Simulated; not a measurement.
Timings for C2HNSn: HF and r²SCAN

C2HNSn has 5 atoms, and is taken here as neutral and with spin multiplicity 1. A run at the r²SCAN-D4/def2-SVP level (73 basis functions) needed 3.3 s, on 1 thread of an Arm Neoverse N1.

Neighbour distances: Sn–C 1.96 Å, C–N 1.19 to 1.25 Å, C–H 1.05 Å. Single points, computed with an electronic-structure code. Hardware for each run: 1 thread of an Arm Neoverse N1.

Method     Basis                    Energy (hartree)  HOMO–LUMO gap (eV)  Wall time  Notes
r²SCAN-D4  def2-SVP (73 functions)  −345.64299        2.07                3.3 s      no search from other starts; core potential
HF         STO-3G (43 functions)    −6092.16406       –                   1.7 s

No ratio is drawn from the two times, since the runs differ in settings.

The r²SCAN-D4/def2-SVP run was launched with:
    dft run input.yaml --threads 1 --pin off --max-ram 2610MiB --events-out events.jsonl --progress --plain --runs-dir runs

Times are wall-clock times, each measured once on a shared host, where other jobs can slow it. The times of the program are those of a development build of December 2026. Unless noted, its times include a search for a lower state from other starts. Results belong to these settings; their convergence is not shown here.
